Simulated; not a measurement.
# What PBE and r²SCAN cost for WTe

The system is a crystal of composition WTe. A run at the r²SCAN level (4 atoms, 10×10×6 k mesh) finished in 23 s, on 1 thread of an Intel Xeon 6975P-C (Granite Rapids).

Cell: 4 atoms, space group P4/nmm, edges of 3.903, 3.903 and 7.503 Å, angles of 90°, 28.57 Å³ per atom. Single points with forces and stress, run with an electronic-structure code. Settings: a 10×10×6 k mesh; no spin polarisation. Each one ran with 1 thread of an Intel Xeon 6975P-C (Granite Rapids).
- PBE (plane waves to 420 eV with PAW; also bands on a path, DOS, Bader charges, populations and fields on a grid): 55 s; no gap, pressure 0.0 GPa, largest force 0.006 eV/Å
- r²SCAN (plane waves to 500 eV with PAW): 23 s; no gap, pressure −1.8 GPa, largest force 0.207 eV/Å

No ratio is drawn from the two times, since the runs differ in settings.

The r²SCAN run was launched with `dft run input.yaml --threads 1 --pin off --max-ram 2560MiB --backend cpu --events-out ev --progress --plain --runs-dir out`.

Each time is the wall time of a single run on a host shared with other jobs, which makes it rough. The times of the program are those of a development build of December 2026. Results belong to these settings; their convergence is not shown here.
